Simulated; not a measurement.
The cost of calculations on C3H8OSi2

C3H8OSi2 (SMILES O[SiH]1C=CC[SiH2]1) has 14 atoms, and is taken here as neutral and with spin multiplicity 1. A run at the CCSD(T)/def2-SVP level (132 basis functions) finished in 15 s, on 4 threads of an Arm Neoverse V1. Every run below took under a minute.

Neighbour distances include: Si–Si 2.36 Å, Si–O 1.68 Å, Si–C 1.88 to 1.92 Å, C–C 1.35 to 1.52 Å. Single points, run with an electronic-structure code. Each run used 4 threads of an Arm Neoverse V1.

Method   Basis                       Energy (hartree)  Correlation energy (hartree)  Wall time  Notes
MP2      def2-TZVPP (320 functions)  −772.08880        −0.96795                      7.8 s      14 frozen orbitals
CCSD(T)  def2-SVP (132 functions)    −771.55629        −0.87049                      15 s       14 frozen orbitals

No ratio is drawn from the two times, since the runs differ in settings.

Another geometry was used too. Neighbour distances include: Si–Si 2.30 Å, Si–O 1.64 Å, Si–C 1.89 to 1.92 Å, C–C 1.33 to 1.50 Å. Single point, computed with an electronic-structure code. Settings: def2-SVP (132 functions); no search from other starts. r²SCAN-D4 took 2.0 s on 4 threads of an Arm Neoverse V1. Result: energy −772.87163 hartree.

The CCSD(T)/def2-SVP run was launched with:
    dft run input.yaml --threads 4 --pin off --max-ram 7830MiB --events-out events.jsonl --progress --plain --runs-dir runs

Times are wall-clock times, each measured once on a shared host, where other jobs can slow it. The program was a development build of December 2026, and later builds may differ in speed. Unless noted, its times include a search for a lower state from other starts. Results belong to these settings; their convergence is not shown here.
